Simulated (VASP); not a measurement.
# Timings for AcB: PBE, r²SCAN and more

The system is a crystal of composition AcB. A run at the r²SCAN level (2 atoms, 10×10×10 k mesh) took 3.5 min in VASP, with 1 MPI rank on an Intel Xeon.

Cell: 2 atoms, space group Fm-3m, edges of 4.161 Å, angles of 60°, 25.46 Å³ per atom. Single points, computed with VASP 6.6.1. Settings: a 10×10×10 k mesh; no spin polarisation. Each run used 1 MPI rank on an Intel Xeon.

| Method | Basis | Gap (eV) | Pressure (GPa) | Wall time |
| --- | --- | --- | --- | --- |
| PBE | PAW (Ac, B), 500 eV | none | 0.0 | 19 s |
| PBEsol | PAW (Ac, B), 500 eV | none | −2.4 | 19 s |
| r²SCAN | PAW (Ac, B), 800 eV | none | 0.7 | 3.5 min |

No ratio to PBE is drawn for r²SCAN, since the runs differ in settings. The time of r²SCAN includes a first step with PBE, which took 48 s.

Each step of the r²SCAN run was launched with `mpirun -np 1 vasp_std > vasp.out`.

Times are wall-clock times, each measured once on a shared host, where other jobs can slow it. Results belong to these settings; their convergence is not shown here.
